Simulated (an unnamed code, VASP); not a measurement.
# How long does r²SCAN take for CsAuCl4?

The system is a crystal of composition CsAuCl4. A run at the r²SCAN level (12 atoms, 4×4×2 k mesh) finished in 19 min in VASP, with 1 MPI rank on an Intel Xeon.

Starting cell: 12 atoms, space group C2/c, edges of 7.237, 7.237 and 9.893 Å, angles of 103.4°, 103.4° and 51.2°, 32.53 Å³ per atom. Relaxation of cell and atoms, computed with the unnamed code. Further output: fields on a grid. Settings: plane waves to 420 eV with PAW; a 4×4×2 k mesh; no spin polarisation; PBEsol. Result: relaxed volume 31.94 Å³/atom, gap 2.00 eV.

Another cell: 12 atoms, space group C2/c, edges of 5.975, 7.002 and 9.880 Å, angles of 78.8°, 90° and 115.3°, 30.42 Å³ per atom. Single point with forces and stress, run with VASP 6.6.1. Settings: plane waves to 550 eV with PAW (Au, Cl, Cs_sv); a 4×4×2 k mesh; no spin polarisation. r²SCAN took 19 min with 1 MPI rank on an Intel Xeon. Result: gap 2.11 eV, pressure 0.9 GPa, largest force 0.021 eV/Å.

The time of r²SCAN includes a first step with PBE, which took 5.8 min.

Each step of the r²SCAN run was launched with `mpirun -np 1 vasp_std > vasp.out`.

Each time is the wall time of a single run on a shared host, where other jobs can slow it. The unnamed code was a development build of December 2026. Gaps are read on the k mesh, which can miss the band edges. Results belong to these settings; their convergence is not shown here.
